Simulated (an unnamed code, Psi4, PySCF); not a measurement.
# The cost of calculations on GeH2Cl

GeH2Cl (SMILES [Cl][GeH2-]) has 4 atoms, and is taken here with a charge of −1 and with spin multiplicity 1. A run at the G₀W₀@r2SCAN50/6-311G level (66 basis functions) finished in PySCF, on 1 thread of an Arm Neoverse V2.

Neighbour distances: Ge–Cl 2.32 Å, Ge–H 1.76 Å. Single points, computed with the unnamed code. Settings: STO-3G (29 functions). Hardware for each run: 1 thread of an Arm Neoverse V1.

| Method | Energy (hartree) | Correlation energy (hartree) | Wall time | Notes |
| --- | --- | --- | --- | --- |
| PBE | −2508.74345 | – | 1.7 s |  |
| SVWN5 | −2504.41086 | – | 1.1 s |  |
| r²SCAN | −2509.40117 | – | 4.2 s |  |
| HF | −2507.37828 | – | 0.76 s |  |
| B3LYP | −2509.32442 | – | 1.6 s |  |
| PBE0 | −2508.98942 | – | 1.5 s |  |
| ωB97M-V | −2509.45257 | – | 21 s |  |
| B2PLYP | −2508.83071 | – | 2.0 s | 14 frozen orbitals |
| MP2 | −2507.41837 | −0.04008 | 0.24 s | 14 frozen orbitals |
| RPA@PBE | −2507.45834 | −0.13623 | 4.2 s | 14 frozen orbitals |
| CCSD(T) | −2507.43878 | −0.06050 | 0.32 s | 14 frozen orbitals |
| CCSDT | −2507.43888 | −0.06059 | 0.50 s | 14 frozen orbitals |
| CCSDT(Q) | −2507.43887 | −0.06058 | 0.56 s | 14 frozen orbitals |
| CCSDTQ | −2507.43886 | −0.06058 | 16 s | 14 frozen orbitals |
| full CI | −2507.43886 | – | 0.89 s | 14 frozen orbitals |

At the same numerical settings on the same kind of machine, ωB97M-V took about 5.1 times as long as r²SCAN, and B2PLYP about 0.49 times. A ratio under one can come from fewer iterations or a quieter host. No ratio to r²SCAN is drawn for some of the others, because of different settings, searches for a lower state or a very short run.

Another geometry was used too. Neighbour distances: Ge–Cl 2.50 Å, Ge–H 1.70 Å. Single point, computed with PySCF 2.14.0. Settings: 6-311G (66 functions). G₀W₀@r2SCAN50 result: HOMO–LUMO gap 9.11 eV.

The GW gap is that between quasiparticle levels.

Neighbour distances: Ge–Cl 2.32 Å, Ge–H 1.76 Å. Single points, run with Psi4 1.11.

| Method | Basis | Energy (hartree) | Correlation energy (hartree) | HOMO–LUMO gap (eV) | Hardware | Notes |
| --- | --- | --- | --- | --- | --- | --- |
| BP86 | def2-TZVP (97 functions) | −2538.80163 | – | 3.97 | 1 thread, Intel Xeon 6975P-C (Granite Rapids) | also forces |
| B3LYP | 6-31G* (58 functions) | −2538.23375 | – | 5.17 | 1 thread, Intel Xeon Platinum 8488C (Sapphire Rapids) | Cartesian functions; also forces |
| PTPSS | jun-cc-pV(D+d)Z (68 functions) | −2537.68718 | – | – | 1 thread, Intel Xeon Platinum 8259CL (Cascade Lake) | no frozen orbitals; density fitting for correlation |
| MP2 | def2-TZVP (97 functions) | −2536.52641 | −0.44382 | – | 1 thread, Intel Xeon Platinum 8488C (Sapphire Rapids) | 14 frozen orbitals |

No ratio to BP86/def2-TZVP is drawn for B3LYP/6-31G*, PTPSS/jun-cc-pV(D+d)Z or MP2/def2-TZVP, since the runs differ in hardware and settings. The highest filled level lies above zero in at least one run, where the extra charge is then held only by the finite basis.

The G₀W₀@r2SCAN50/6-311G run was launched with `OMP_NUM_THREADS=1 python input.py`.

Times are wall-clock times, each measured once on a shared host, where other jobs can slow it. The times of the unnamed code are those of a development build of December 2026. Unless noted, its times include a search for a lower state from other starts. Results belong to these settings; their convergence is not shown here.
